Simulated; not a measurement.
# The cost of calculations on HgF3

HgF3 has 4 atoms, and is taken here with a charge of −1 and with spin multiplicity 5, which need not be its ground state. A run at the RPA@PBE/def2-TZVPD level (166 basis functions) finished in 29 s, on 2 threads of an Arm Neoverse V1, building on an earlier run. Every run below took under five minutes.

Neighbour distances: Hg–F 2.14 Å. No bond of normal length joins HgF2 and F, which come within 4.76 Å. Single points, computed with an electronic-structure code. Settings: def2-TZVPD (166 functions); unrestricted; no search from other starts; core potential; started from an earlier run. Each one ran with 2 threads of an Arm Neoverse V1.

| Method | Energy (hartree) | Correlation energy (hartree) | Wall time | Notes |
| --- | --- | --- | --- | --- |
| LDA | −450.75515 | – | 11 s |  |
| PBE-D4 | −452.66200 | – | 21 s |  |
| r²SCAN-D4 | −452.84571 | – | 61 s |  |
| B3LYP-D4 | −452.95128 | – | 20 s |  |
| HSE06-D4 | −452.58798 | – | 20 s |  |
| PBE0-D4 | −452.60032 | – | 21 s |  |
| PBE-QIDH | −452.36336 | – | 32 s | 3 frozen orbitals |
| MP2 | −451.83815 | −1.09701 | 11 s | 3 frozen orbitals |
| RPA@PBE | −452.37856 | −1.81709 | 29 s | 3 frozen orbitals |

No ratio to PBE-D4 is drawn for the higher levels, because of a start from an earlier run. The highest filled level lies above zero in at least one run, where the extra charge is then held only by the finite basis.

The RPA@PBE run was launched with `dft run in.yaml --threads 2 --pin off --events-out ev --progress --plain --max-ram 4352MiB`.

Each time is the wall time of a single run on a host shared with other jobs, which makes it rough. The times of the program are those of a development build of December 2026. Results belong to these settings; their convergence is not shown here.
